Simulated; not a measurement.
# How long does PBE0 take for GaPH3Cl3?

GaPH3Cl3 has 8 atoms, and is taken here as neutral and with spin multiplicity 1. A geometry optimisation at the PBE0-D4/def2-SVP level (119 basis functions) needed 26 s, on 4 threads of an Arm Neoverse V1. Every run below took under a minute.

Neighbour distances at the start: Ga–Cl 2.12 to 2.21 Å, P–H 1.43 Å. No bond of normal length joins GaCl3 and PH3, which come within 2.58 Å. Geometry optimisation, computed with an electronic-structure code. Settings: def2-SVP (119 functions). PBE0-D4 took 26 s on 4 threads of an Arm Neoverse V1. Result: energy −3647.15019 hartree, dipole 1.02 D.

Neighbour distances at the start: Ga–Cl 2.13 to 2.20 Å, P–H 1.41 to 1.42 Å. No bond of normal length joins GaCl3 and PH3, which come within 2.58 Å. Geometry optimisation, run with an electronic-structure code. Settings: def2-SVP (119 functions). HF took 22 s on 2 threads of an Arm Neoverse V2. Result: energy −3643.61534 hartree, dipole 0.40 D.

The PBE0-D4 run was launched with `dft run input.yaml --threads 4 --pin off --max-ram 5120MiB --backend cpu --events-out ev --progress --plain --runs-dir out`.

Each time is the wall time of a single run on a shared host, where other jobs can slow it. The program was a development build of December 2026, and later builds may differ in speed. Unless noted, its times include a search for a lower state from other starts. Results belong to these settings; their convergence is not shown here.
